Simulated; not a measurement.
The cost of calculations on C2H3O3Re

C2H3O3Re has 9 atoms, and is taken here with a charge of −1 and with spin multiplicity 2. A run at the PBE0-D4/def2-TZVPD level (264 basis functions) finished in 8.0 s, on 4 threads of an Intel Xeon 6975P-C (Granite Rapids). Every run below took under ten seconds.

Neighbour distances: Re–O 1.71 Å, Re–C 2.05 Å, C–C 1.34 Å, C–H 1.10 Å. Single points, run with an electronic-structure code. Settings: def2-TZVPD (264 functions); unrestricted; no search from other starts; core potential. Each one ran with 4 threads of an Intel Xeon 6975P-C (Granite Rapids).

Method     Energy (hartree)  Wall time  Notes
PBE-D4     −382.01271        3.6 s      started from an earlier run
r²SCAN-D4  −382.16783        6.0 s      started from an earlier run
PBE0-D4    −381.91340        8.0 s

No ratio to PBE-D4 is drawn for r²SCAN-D4 or PBE0-D4, because of different settings or a start from an earlier run. The highest filled level lies above zero in at least one run, where the extra charge is then held only by the finite basis.

The PBE0-D4 run was launched with:
    dft run in.yaml --threads 4 --pin off --events-out ev --progress --plain --max-ram 8704MiB

Each time is the wall time of a single run on a host shared with other jobs, which makes it rough. The program was a development build of December 2026, and later builds may differ in speed. Results belong to these settings; their convergence is not shown here.
